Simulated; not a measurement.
# What r²SCAN and CCSD(T) cost for C4H8N2

C4H8N2 (SMILES C=CC(N)C=N) has 14 atoms, and is taken here as neutral and with spin multiplicity 1. A run at the CCSD(T)/def2-SVP level (124 basis functions) needed 54 s, on 2 threads of an AMD EPYC (Zen 3). Every run below took under a minute.

Neighbour distances: C–N 1.26 to 1.45 Å, C–C 1.33 to 1.53 Å, N–H 1.02 to 1.03 Å, C–H 1.09 to 1.11 Å. Single points, computed with an electronic-structure code. Each run used 2 threads of an AMD EPYC (Zen 3).

| Method | Basis | Energy (hartree) | Correlation energy (hartree) | Wall time | Notes |
| --- | --- | --- | --- | --- | --- |
| MP2 | def2-TZVPP (298 functions) | −266.15093 | −1.07063 | 35 s | 6 frozen orbitals |
| CCSD(T) | def2-SVP (124 functions) | −265.74322 | −0.96418 | 54 s | 6 frozen orbitals |

No ratio is drawn from the two times, since the runs differ in settings.

Another geometry was used too. Neighbour distances: C–N 1.25 to 1.45 Å, C–C 1.32 to 1.51 Å, N–H 1.01 to 1.02 Å, C–H 1.08 to 1.10 Å. Single point, run with an electronic-structure code. Settings: def2-SVP (124 functions); no search from other starts. r²SCAN-D4 took 6.7 s on 2 threads of an AMD EPYC (Zen 3). Result: energy −266.32969 hartree, HOMO–LUMO gap 4.23 eV.

The CCSD(T)/def2-SVP run was launched with `dft run input.yaml --threads 2 --pin off --max-ram 5220MiB --events-out events.jsonl --progress --plain --runs-dir runs`.

Each time is the wall time of a single run on a shared host, where other jobs can slow it. The program was a development build of December 2026, and later builds may differ in speed. Unless noted, its times include a search for a lower state from other starts. The results hold for the settings shown, and need not be converged.
